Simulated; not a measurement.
What PBE and HSE06 cost for BP

The system is a sheet of composition BP. A run at the HSE06 level (2 atoms, 6×6×1 k mesh) needed 2.9 s, on 4 threads of an AMD EPYC 9R45 (Zen 5).

Cell: 2 atoms, edges of 3.206, 3.206 and 16.000 Å, angles of 90°, 90° and 120°. Single points with fields on a grid, computed with an electronic-structure code. Settings: no spin polarisation. Each run used 4 threads of an AMD EPYC 9R45 (Zen 5).

Method  Basis                         k mesh   Gap (eV)  Wall time  Notes
PBE     PAW (an earlier set), 420 eV  12×12×1  0.89      0.44 s     also forces
r²SCAN  PAW (an earlier set), 500 eV  12×12×1  1.08      1.0 s      also forces
HSE06   PAW (an earlier set), 420 eV  6×6×1    1.35      2.9 s
PBE0    PAW (an earlier set), 420 eV  6×6×1    1.96      2.8 s

No ratio to PBE is drawn for r²SCAN, HSE06 or PBE0, since the runs differ in settings.

Another structure of this composition, at the start: 2 atoms, edges of 3.200, 3.200 and 14.000 Å, angles of 90°, 90° and 120°. Relaxations of the atoms and part of the cell, run with an electronic-structure code. Settings: a 12×12×1 k mesh; no spin polarisation. Each run used 2 threads of an Intel Xeon Platinum 8259CL (Cascade Lake).

Method        Basis                         Gap (eV)  Wall time  Notes
PBE           PAW (an earlier set), 420 eV  0.90      14 s       also fields on a grid
r²SCAN+rVV10  PAW (an earlier set), 500 eV  1.08      51 s

No ratio is drawn from the two times, since the runs differ in settings.

The HSE06 run was launched with:
    dft run input.yaml --threads 4 --pin off --max-ram 10240MiB --backend cpu --events-out ev --progress --plain --runs-dir out

Each time is the wall time of a single run on a host shared with other jobs, which makes it rough. The times of the program are those of a development build of December 2026. Gaps are read on the k mesh, which can miss the band edges. The results hold for the settings shown, and need not be converged.
